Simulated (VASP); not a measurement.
# The cost of calculations on ScCd

The system is a crystal of composition ScCd. A run at the PBE0 level (2 atoms, 4×4×4 k mesh) needed 4.3 min in VASP, with 1 MPI rank on an Intel Xeon.

Cell: 2 atoms, space group Fm-3m, edges of 3.725 Å, angles of 60°, 18.27 Å³ per atom. Single points, computed with VASP 6.6.1. Settings: no spin polarisation.
- PBE (plane waves to 500 eV with PAW (Cd, Sc_sv); 11×11×11 mesh): 38 s with 1 MPI rank on an Intel Xeon (Emerald Rapids); no gap, pressure 34.4 GPa
- PBE0 (plane waves to 400 eV with PAW (Cd, Sc_sv); 4×4×4 mesh; also fields on a grid): 4.3 min with 1 MPI rank on an Intel Xeon; no gap, pressure 34.0 GPa

No ratio is drawn from the two times, since the runs differ in hardware and settings. The time of PBE0 includes a first step with PBE, which took 2.9 s.

Starting cell: 2 atoms, space group Fm-3m, edges of 4.052 Å, angles of 60°, 23.52 Å³ per atom. Relaxation of cell and atoms, computed with VASP 6.6.1. Settings: plane waves to 550 eV with PAW (Cd, Sc_sv); an 8×8×8 k mesh; no spin polarisation. r²SCAN took 2.5 min with 1 MPI rank on an Intel Xeon 6975P-C (Granite Rapids). Result: relaxed volume 24.88 Å³/atom, no gap.

The time of r²SCAN includes a first relaxation with PBE, which took 20 s.

Each step of the PBE0 run was launched with `mpirun -np 1 vasp_std > vasp.out`.

Each time is the wall time of a single run on a host shared with other jobs, which makes it rough. The 4×4×4 mesh is coarse, and a denser one would cost more. The results hold for the settings shown, and need not be converged.
